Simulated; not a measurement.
# What PBE and HSE06 cost for GdCl3

The system is a crystal of composition GdCl3. A run at the HSE06 level (4 atoms, 4×4×4 k mesh) finished in 82 s, on 2 threads of an Arm Neoverse V2, building on an earlier run. Every run below took under five minutes.

Cell: 4 atoms, space group Pm-3m, edges of 5.365 Å, angles of 90°, 38.61 Å³ per atom. Single points with forces, stress and populations, run with an electronic-structure code. Settings: plane waves to 420 eV with PAW; a 4×4×4 k mesh; spin-polarised. Each run used 2 threads of an Arm Neoverse V2.
- PBE+U (U = 6 eV on Gd): 4.7 s; gap 3.80 eV, pressure 0.0 GPa, net moment 7.00 μB
- HSE06 (started from an earlier run; also fields on a grid): 82 s; gap 5.19 eV, pressure −0.4 GPa, net moment 7.00 μB

No ratio is drawn from the two times, since the runs differ in settings. The gap is 1.39 eV wider with HSE06 than with PBE+U.

The HSE06 run was launched with `dft run input.yaml --threads 2 --pin off --max-ram 2662MiB --backend cpu --events-out ev --progress --plain --runs-dir out`.

Each time is the wall time of a single run on a host shared with other jobs, which makes it rough. The program was a development build of December 2026, and later builds may differ in speed. With spin, its times can include a search for a lower state. Gaps are read on the k mesh, which can miss the band edges. Results belong to these settings; their convergence is not shown here.
